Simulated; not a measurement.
# What LDA and r²SCAN cost for W11Si24

The system is a supercell of composition W11Si24. A run at the r²SCAN level (35 atoms, 3×3×2 k mesh) needed 11 s, on one NVIDIA H100 GPU and 2 threads of an AMD EPYC 7R13 (Zen 3).

Cell: 35 atoms, edges of 9.097, 9.097 and 13.646 Å, angles of 138.4°, 138.4° and 60.3°, 14.06 Å³ per atom. Single points with forces, run with an electronic-structure code. Settings: a 3×3×2 k mesh; no spin polarisation. Hardware for each run: one NVIDIA H100 GPU and 2 threads of an AMD EPYC 7R13 (Zen 3).

| Method | Basis | Gap (eV) | Largest force (eV/Å) | Wall time |
| --- | --- | --- | --- | --- |
| LDA | PAW (an earlier set), 420 eV | none | 0.264 | 6.1 s |
| PBEsol | PAW (an earlier set), 420 eV | none | 0.140 | 6.2 s |
| r²SCAN | PAW (an earlier set), 500 eV | none | 0.211 | 11 s |

No ratio to LDA is drawn for r²SCAN, since the runs differ in settings.

Times are wall-clock times, each measured once on a host shared with other jobs, which makes it rough. Other jobs may have used the GPU too. The times of the program are those of a development build of December 2026. The 3×3×2 mesh is coarse, and a denser one would cost more. Results belong to these settings; their convergence is not shown here.
